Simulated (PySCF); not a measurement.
The cost of calculations on C5H6ClF

C5H6ClF (SMILES FCC1CC1=CCl) has 13 atoms, and is taken here as neutral and with spin multiplicity 1. An NMR calculation at the PBE0/pcSseg-1 level (156 basis functions) needed 19 s in PySCF, on 1 thread of an Intel Xeon Platinum 8559C (Emerald Rapids).

Neighbour distances: C–Cl 1.73 Å, C–F 1.38 Å, C–C 1.31 to 1.52 Å, C–H 1.08 to 1.10 Å. NMR calculations, run with PySCF 2.14.0 (with in-house routines). Settings: density fitting. Each run used 1 thread of an Intel Xeon Platinum 8559C (Emerald Rapids).

Method     Basis                     Mean C shielding (ppm)  Mean H shielding (ppm)  HOMO–LUMO gap (eV)  Wall time  Notes
LDA        cc-pVDZ (132 functions)   120.9                   27.70                   4.91                14 s
CAM-B3LYP  pcSseg-1 (156 functions)  107.5                   28.29                   9.57                23 s       also field gradients
PBE0       pcSseg-1 (156 functions)  110.2                   28.18                   7.11                19 s       also field gradients

No ratio to LDA/cc-pVDZ is drawn for CAM-B3LYP/pcSseg-1 or PBE0/pcSseg-1, since the runs differ in settings.

Each time is the wall time of a single run on a shared host, where other jobs can slow it. Results belong to these settings; their convergence is not shown here.
